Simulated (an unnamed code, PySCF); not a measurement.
# What r²SCAN cost for C5H11

C5H11 (SMILES CC[CH+]CC) has 16 atoms, and is taken here with a charge of +1 and with spin multiplicity 1.

Neighbour distances: C–C 1.43 to 1.53 Å, C–H 1.09 to 1.11 Å. Single points, computed with the unnamed code. Each one ran with 2 threads of an Arm Neoverse V1.

| Method | Basis | Energy (hartree) | Wall time | Notes |
| --- | --- | --- | --- | --- |
| r²SCAN-D4 | def2-SVP (125 functions) | −196.56520 | 2.5 s | no search from other starts |
| HF | STO-3G (36 functions) | −193.18774 | 0.18 s |  |

No ratio is drawn from the two times, since the runs differ in settings.

Another geometry was used too. Neighbour distances: C–C 1.40 to 1.52 Å, C–H 1.10 to 1.26 Å. Single point, computed with PySCF 2.14.0 (with in-house routines). Settings: def2-TZVP (221 functions); density fitting; ωB97X-D3(BJ). Result: energy −197.02637 hartree, HOMO–LUMO gap 12.27 eV.

The r²SCAN-D4/def2-SVP run was launched with `dft run input.yaml --threads 2 --pin off --max-ram 4350MiB --events-out events.jsonl --progress --plain --runs-dir runs`.

Times are wall-clock times, each measured once on a host shared with other jobs, which makes it rough. The times of the unnamed code are those of a development build of December 2026. Unless noted, its times include a search for a lower state from other starts. The results hold for the settings shown, and need not be converged.
